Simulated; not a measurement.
# C10H14O at 11 levels of theory: results, times and hardware

C10H14O (SMILES CC(C)(C)c1ccc(O)cc1) has 25 atoms, and is taken here as neutral and with spin multiplicity 1. A run at the CCSD(T)/def2-TZVPP level (537 basis functions) finished in 93 s, on one NVIDIA H100 GPU and 4 threads of an AMD EPYC 7R13 (Zen 3).

Neighbour distances: C–O 1.36 Å, C–C 1.38 to 1.53 Å, O–H 0.96 Å, C–H 1.08 to 1.09 Å. Single points, computed with an electronic-structure code. Hardware for each run: one NVIDIA H100 GPU and 4 threads of an AMD EPYC 7R13 (Zen 3).

| Method | Basis | Energy (hartree) | Correlation energy (hartree) | HOMO–LUMO gap (eV) | Dipole (D) | Wall time | Notes |
| --- | --- | --- | --- | --- | --- | --- | --- |
| BLYP-D4 | def2-TZVPP (537 functions) | −464.74079 | – | 4.18 | – | 4.7 s |  |
| revPBE-D4 | def2-TZVPP (537 functions) | −464.83854 | – | 4.22 | – | 6.0 s |  |
| B97M-V | def2-TZVPP (537 functions) | −464.90610 | – | 4.59 | – | 8.0 s |  |
| r²SCAN-D4 | def2-TZVPP (537 functions) | −464.63878 | – | 4.52 | 1.24 | 6.5 s | also forces |
| HSE06-D4 | def2-TZVPP (537 functions) | −464.34123 | – | 5.33 | – | 6.0 s |  |
| PBE0-D4 | def2-TZVPP (537 functions) | −464.36954 | – | 6.10 | – | 8.0 s |  |
| r²SCAN0-D4 | def2-TZVPP (537 functions) | −464.59209 | – | 6.30 | – | 5.5 s |  |
| PBE-QIDH | def2-TZVPP (537 functions) | −464.28130 | – | – | – | 6.0 s | 11 frozen orbitals |
| MP2 | def2-QZVPP (1047 functions) | −463.90444 | −2.01550 | – | – | 11 s | 11 frozen orbitals |
| RPA@PBE | def2-TZVPP (537 functions) | −464.79903 | −3.03105 | – | – | 10 s | 11 frozen orbitals |
| CCSD(T) | def2-TZVPP (537 functions) | −463.91137 | −2.04256 | – | – | 93 s | 11 frozen orbitals |

No ratio to BLYP-D4/def2-TZVPP is drawn for the higher levels, because of different settings or a GPU on a shared host.

The CCSD(T)/def2-TZVPP run was launched with `dft run in.yaml --threads 4 --pin off --events-out ev --progress --plain --max-ram 66560MiB --backend cuda --devices 0, --max-vram 37GiB`.

Each time is the wall time of a single run on a host shared with other jobs, which makes it rough. Other jobs may have used the GPU too. The times of the program are those of a development build of December 2026. Unless noted, its times include a search for a lower state from other starts. The results hold for the settings shown, and need not be converged.
